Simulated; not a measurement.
# What PBE and CCSD(T) cost for C2B2

C2B2 has 4 atoms, and is taken here as neutral and with spin multiplicity 5, which need not be its ground state. A run at the CCSD(T)/def2-TZVPP level (124 basis functions) needed 5.5 s, on 4 threads of an Arm Neoverse V1, building on an earlier run.

Neighbour distances: C–C 1.74 Å, B–C 1.51 Å. Single points, run with an electronic-structure code. Settings: unrestricted; no search from other starts. Hardware for each run: 4 threads of an Arm Neoverse V1.

| Method | Basis | Energy (hartree) | Correlation energy (hartree) | Wall time | Notes |
| --- | --- | --- | --- | --- | --- |
| PBE-D4 | def2-TZVP (124 functions) | −125.38602 | – | 1.1 s | started from an earlier run |
| r²SCAN-D4 | def2-TZVP (124 functions) | −125.49681 | – | 2.1 s | started from an earlier run |
| HF | 6-31G (36 functions) | −124.71991 | – | 0.15 s |  |
| HSE06-D4 | def2-TZVP (124 functions) | −125.39280 | – | 1.3 s | started from an earlier run |
| r²SCAN0-D4 | def2-TZVP (124 functions) | −125.48532 | – | 2.5 s | started from an earlier run |
| ωB97X-V | def2-TZVP (124 functions) | −125.51103 | – | 7.0 s | started from an earlier run |
| PBE-QIDH | def2-TZVP (124 functions) | −125.36304 | – | 1.9 s | 4 frozen orbitals; started from an earlier run |
| MP2 | def2-TZVP (124 functions) | −125.19020 | −0.36841 | 0.66 s | 4 frozen orbitals; started from an earlier run |
| RPA@PBE | def2-TZVP (124 functions) | −125.45142 | −0.66858 | 1.4 s | 4 frozen orbitals; started from an earlier run |
| CCSD(T) | def2-TZVPP (124 functions) | −125.24249 | −0.42070 | 5.5 s | 4 frozen orbitals; started from an earlier run |

No ratio to PBE-D4/def2-TZVP is drawn for the higher levels, because of different settings or a start from an earlier run.

The CCSD(T)/def2-TZVPP run was launched with `dft run in.yaml --threads 4 --pin off --events-out ev --progress --plain --max-ram 3916MiB`.

Times are wall-clock times, each measured once on a host shared with other jobs, which makes it rough. The times of the program are those of a development build of December 2026. Results belong to these settings; their convergence is not shown here.
